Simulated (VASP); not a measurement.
# DyBi: results and run times by method

The system is a crystal of composition DyBi. A run at the r²SCAN level (2 atoms, 8×8×8 k mesh) needed 38 min in VASP, with 1 MPI rank on an Intel Xeon.

Cell: 2 atoms, space group F-43m, edges of 5.091 Å, angles of 60°, 46.65 Å³ per atom. Single points with populations, computed with VASP 6.6.1. Settings: spin-polarised. Hardware for each run: 1 MPI rank on an Intel Xeon.

| Method | Basis | k mesh | Gap (eV) | Pressure (GPa) | Net moment (μB) | Wall time |
| --- | --- | --- | --- | --- | --- | --- |
| PBE | PAW (Bi_d, Dy), 600 eV | 6×6×6 | none | −0.4 | 5.00 | 4.5 min |
| r²SCAN | PAW (Bi_d, Dy), 800 eV | 8×8×8 | none | −1.2 | 5.00 | 38 min |

No ratio is drawn from the two times, since the runs differ in settings. The time of r²SCAN includes a first step with PBE, which took 13 min.

Each step of the r²SCAN run was launched with `mpirun -np 1 vasp_std > vasp.out`.

Times are wall-clock times, each measured once on a shared host, where other jobs can slow it. Some runs may not have reached the lowest state. The results hold for the settings shown, and need not be converged.
